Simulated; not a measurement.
# The cost of calculations on Zr3O6

Zr3O6 has 9 atoms, and is taken here as neutral and with spin multiplicity 3, which need not be its ground state. A run at the PBE0-D4/def2-TZVPD level (360 basis functions) needed 3.2 min, on 4 threads of an Intel Xeon Platinum 8259CL (Cascade Lake). Every run below took under five minutes.

Neighbour distances: Zr–Zr 3.49 Å, Zr–O 1.80 to 2.00 Å. Single points, run with an electronic-structure code. Settings: def2-TZVPD (360 functions); unrestricted; no search from other starts; core potential. Hardware for each run: 4 threads of an Intel Xeon Platinum 8259CL (Cascade Lake).
- PBE-D4 (started from an earlier run): 43 s; energy −592.73003 hartree
- r²SCAN-D4 (started from an earlier run): 79 s; energy −592.97509 hartree
- PBE0-D4: 3.2 min; energy −592.56384 hartree

No ratio to PBE-D4 is drawn for r²SCAN-D4 or PBE0-D4, because of different settings or a start from an earlier run.

The PBE0-D4 run was launched with `dft run in.yaml --threads 4 --pin off --events-out ev --progress --plain --max-ram 6963MiB`.

Each time is the wall time of a single run on a host shared with other jobs, which makes it rough. The program was a development build of December 2026, and later builds may differ in speed. The results hold for the settings shown, and need not be converged.
